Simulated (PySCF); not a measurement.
# C7H6N2O at 2 levels of theory: results, times and hardware

C7H6N2O (SMILES CC(C=C=CC#N)=NC=O) has 16 atoms, and is taken here as neutral and with spin multiplicity 1. An NMR calculation at the mPW1PW91/pcSseg-1 level (200 basis functions) needed 31 s in PySCF, on 1 thread of an Arm Neoverse V1. Every run below took under a minute.

Neighbour distances: C–O 1.20 Å, C–N 1.15 to 1.34 Å, C–C 1.30 to 1.50 Å, C–H 1.08 to 1.11 Å. NMR calculation, run with PySCF 2.14.0 (with in-house routines). Settings: pcSseg-1 (200 functions); density fitting; continuum solvent, acetone. mPW1PW91 took 31 s on 1 thread of an Arm Neoverse V1. Result: mean C shielding 57.0 ppm, mean H shielding 26.81 ppm, HOMO–LUMO gap 5.60 eV.

Another geometry was used too. Neighbour distances: C–O 1.20 Å, C–N 1.15 to 1.38 Å, C–C 1.31 to 1.50 Å, C–H 1.09 to 1.11 Å. NMR calculation, run with PySCF 2.14.0 (with in-house routines). Settings: pcSseg-1 (200 functions); density fitting; continuum solvent, dichloromethane. PW91 took 32 s on 1 thread of an Arm Neoverse V1. Result: mean C shielding 51.6 ppm, mean H shielding 26.64 ppm, HOMO–LUMO gap 3.00 eV.

Times are wall-clock times, each measured once on a host shared with other jobs, which makes it rough. Results belong to these settings; their convergence is not shown here.
